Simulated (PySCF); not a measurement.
Timings for CH7O2PSi2: PBE, B3LYP and more

CH7O2PSi2 (SMILES O=C(O)[SiH2][SiH2]P) has 13 atoms, and is taken here as neutral and with spin multiplicity 1. An NMR calculation at the B3LYP/pcSseg-1 level (158 basis functions) finished in 13 s in PySCF, on 1 thread of an Arm Neoverse V1. Every run below took under a minute.

Neighbour distances include: Si–P 2.27 Å, Si–Si 2.34 Å, Si–C 1.94 Å, C–O 1.21 to 1.34 Å. NMR calculations, run with PySCF 2.14.0 (with in-house routines). Settings: pcSseg-1 (158 functions); density fitting.

Method  Mean C shielding (ppm)  Mean H shielding (ppm)  HOMO–LUMO gap (eV)  Wall time  Hardware
KT2     13.0                    27.20                   4.65                21 s       1 thread, Arm Neoverse V1
PBE     0.9                     27.17                   4.56                21 s       1 thread, Arm Neoverse V1
B3LYP   −6.4                    27.51                   6.25                13 s       1 thread, Arm Neoverse V1
PBE0    −0.4                    27.30                   6.69                18 s       1 thread, Arm Neoverse V2

At the same numerical settings on the same kind of machine, B3LYP took about 0.64 times as long as PBE. A ratio under one can come from fewer iterations or a quieter host. No ratio to PBE is drawn for PBE0, since the runs differ in hardware.

Times are wall-clock times, each measured once on a shared host, where other jobs can slow it. The results hold for the settings shown, and need not be converged.
